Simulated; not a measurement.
# Timings for CH4AlClGa: HF and r²SCAN

CH4AlClGa has 8 atoms, and is taken here as neutral and with spin multiplicity 2. A run at the r²SCAN-D4/def2-SVP level (102 basis functions) took 1.3 s, on 2 threads of an AMD EPYC 9R45 (Zen 5). Every run below took under ten seconds.

Neighbour distances: Ga–C 2.15 Å, Al–Cl 2.07 Å, Al–C 2.00 Å, C–H 1.12 Å. No bond of normal length joins CH2AlClGa, H and H, which come within 0.90 Å. Single points, computed with an electronic-structure code. Settings: unrestricted. Each run used 2 threads of an AMD EPYC 9R45 (Zen 5).
- r²SCAN-D4 (def2-SVP, 102 functions; no search from other starts): 1.3 s; energy −2667.38358 hartree
- HF (STO-3G, 45 functions): 3.9 s; energy −2634.26221 hartree

No ratio is drawn from the two times, since the runs differ in settings. ⟨S²⟩ of the unrestricted determinant reaches 1.81, against 0.75 for a pure spin state.

The r²SCAN-D4/def2-SVP run was launched with `dft run input.yaml --threads 2 --pin off --max-ram 4350MiB --events-out events.jsonl --progress --plain --runs-dir runs`.

Times are wall-clock times, each measured once on a host shared with other jobs, which makes it rough. The times of the program are those of a development build of December 2026. Unless noted, its times include a search for a lower state from other starts. Results belong to these settings; their convergence is not shown here.
